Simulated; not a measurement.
# GeH3O3: results and run times by method

GeH3O3 (SMILES [OH][Ge]([OH])[OH]) has 7 atoms, and is taken here as neutral and with spin multiplicity 4, which need not be its ground state. A run at the CCSD(T)/def2-SVP level (89 basis functions) needed 2.7 min, on 1 thread of an Arm Neoverse V2. Every run below took under five minutes.

Neighbour distances: Ge–O 1.78 Å, O–H 0.96 Å. Single points, run with an electronic-structure code. Settings: def2-SVP (89 functions); unrestricted. Each run used 1 thread of an Arm Neoverse V2.

| Method | Energy (hartree) | Correlation energy (hartree) | Wall time | Notes |
| --- | --- | --- | --- | --- |
| PBE | −2303.24967 | – | 69 s |  |
| revPBE | −2303.56491 | – | 69 s |  |
| r²SCAN | −2303.67557 | – | 85 s |  |
| HF | −2301.02618 | – | 17 s |  |
| B3LYP | −2303.82497 | – | 57 s |  |
| PBE0 | −2303.28177 | – | 27 s |  |
| MP2 | −2301.75964 | −0.73345 | 9.6 s | 12 frozen orbitals |
| CCSD(T) | −2301.79550 | −0.76931 | 2.7 min | 12 frozen orbitals |

No ratio to PBE is drawn for the higher levels, because of different settings or searches for a lower state. MP2 gives 95 % of the correlation energy of CCSD(T).

The CCSD(T) run was launched with `dft run input.yaml --threads 1 --pin off --max-ram 2610MiB --events-out events.jsonl --progress --plain --runs-dir runs`.

Times are wall-clock times, each measured once on a shared host, where other jobs can slow it. The times of the program are those of a development build of December 2026. Unless noted, its times include a search for a lower state from other starts. The results hold for the settings shown, and need not be converged.
